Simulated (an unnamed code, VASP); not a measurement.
# How long does HSE06 take for InGa15Sb15As?

The system is an interface cell of composition InGa15Sb15As. A run at the HSE06 level (32 atoms, 4×3×1 k mesh) took 44 s in the unnamed code, on one NVIDIA GB200 GPU and 8 threads of an Arm Neoverse V2.

Cell: 32 atoms, edges of 4.304, 6.087 and 34.641 Å, angles of 90°. Single points with forces, populations and analysis of states, run with the unnamed code. Settings: a 4×3×1 k mesh; no spin polarisation. Each one ran with one NVIDIA GB200 GPU and 8 threads of an Arm Neoverse V2.
- r²SCAN (plane waves to 500 eV with PAW): 4.6 s; gap 0.45 eV, largest force 0.044 eV/Å
- HSE06 (plane waves to 420 eV with PAW): 44 s; gap 0.82 eV, largest force 0.024 eV/Å

No cost ratio is given, since the runs differ in settings.

Another structure of this composition: 32 atoms, edges of 4.304, 6.087 and 34.677 Å, angles of 90°. Single point with forces and stress, run with VASP 6.6.1. Settings: plane waves to 400 eV with PAW (As, Ga_d, In_d, Sb); a 6×4×1 k mesh; no spin polarisation. PBEsol result: gap 0.03 eV, largest force 1.415 eV/Å.

The forces show that the atoms are well away from equilibrium.

The HSE06 run was launched with `dft run in.yaml --threads 8 --pin off --max-ram 118750MiB --runs-dir r --events-out ev --progress --plain --backend cuda --devices 0, --max-vram 170GiB`.

Times are wall-clock times, each measured once on a shared host, where other jobs can slow it. Other jobs may have used the GPU too. The unnamed code was a development build of December 2026, and later builds may differ in speed. Gaps lie between the cell's highest filled and lowest empty level on the k mesh. The results hold for the settings shown, and need not be converged.
